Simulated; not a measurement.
# Timings for WHOCl2F3: r²SCAN and PBE0

WHOCl2F3 has 8 atoms, and is taken here as neutral and with spin multiplicity 3, which need not be its ground state. A run at the PBE0/def2-SVPD level (189 basis functions) finished in 49 s, on 2 threads of an Intel Xeon Platinum 8488C (Sapphire Rapids). Every run below took under a minute.

Neighbour distances: W–Cl 2.28 to 2.34 Å, W–F 1.86 to 2.46 Å, W–O 1.67 Å, F–H 0.94 Å. Single point, computed with an electronic-structure code. Settings: def2-SVPD (189 functions); unrestricted; core potential. PBE0 took 49 s on 2 threads of an Intel Xeon Platinum 8488C (Sapphire Rapids). Result: energy −1361.74899 hartree.

Another geometry was used too. Neighbour distances: W–Cl 2.29 Å, W–F 1.86 to 2.50 Å, W–O 1.66 Å, F–H 0.95 Å. Single point, run with an electronic-structure code. Settings: def2-SVP (129 functions); unrestricted; no search from other starts; core potential. r²SCAN-D4 took 5.1 s on 2 threads of an Intel Xeon Platinum 8488C (Sapphire Rapids). Result: energy −1362.22662 hartree.

The PBE0/def2-SVPD run was launched with `dft run input.yaml --threads 2 --pin off --max-ram 6090MiB --events-out events.jsonl --progress --plain --runs-dir runs`.

Times are wall-clock times, each measured once on a host shared with other jobs, which makes it rough. The program was a development build of December 2026, and later builds may differ in speed. Unless noted, its times include a search for a lower state from other starts. The results hold for the settings shown, and need not be converged.
